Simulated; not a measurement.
# C4H6N2Se at 3 levels of theory: results, times and hardware

C4H6N2Se (SMILES Nc1ccc(N)[se]1) has 13 atoms, and is taken here as neutral and with spin multiplicity 1. A run at the CCSD(T)/def2-SVP level (146 basis functions) needed 89 s, on 2 threads of an Intel Xeon at 2.5 GHz (Skylake/Cascade Lake). Every run below took under five minutes.

Neighbour distances include: C–Se 1.90 Å, C–N 1.39 Å, C–C 1.37 to 1.43 Å, N–H 1.02 Å. Single points, computed with an electronic-structure code. Each one ran with 2 threads of an Intel Xeon at 2.5 GHz (Skylake/Cascade Lake).

| Method | Basis | Energy (hartree) | Correlation energy (hartree) | Wall time | Notes |
| --- | --- | --- | --- | --- | --- |
| MP2 | def2-TZVPP (318 functions) | −2665.10197 | −1.33488 | 38 s | 15 frozen orbitals |
| CCSD(T) | def2-SVP (146 functions) | −2664.34664 | −1.17770 | 89 s | 15 frozen orbitals |

No ratio is drawn from the two times, since the runs differ in settings.

Another geometry was used too. Neighbour distances include: C–Se 1.90 Å, C–N 1.39 Å, C–C 1.35 to 1.43 Å, N–H 1.01 Å. Single point, run with an electronic-structure code. Settings: def2-SVP (146 functions); no search from other starts. r²SCAN-D4 took 5.1 s on 2 threads of an Intel Xeon at 2.5 GHz (Skylake/Cascade Lake). Result: energy −2666.42499 hartree, HOMO–LUMO gap 3.15 eV.

The CCSD(T)/def2-SVP run was launched with `dft run input.yaml --threads 2 --pin off --max-ram 5220MiB --events-out events.jsonl --progress --plain --runs-dir runs`.

Each time is the wall time of a single run on a host shared with other jobs, which makes it rough. The program was a development build of December 2026, and later builds may differ in speed. Unless noted, its times include a search for a lower state from other starts. The results hold for the settings shown, and need not be converged.
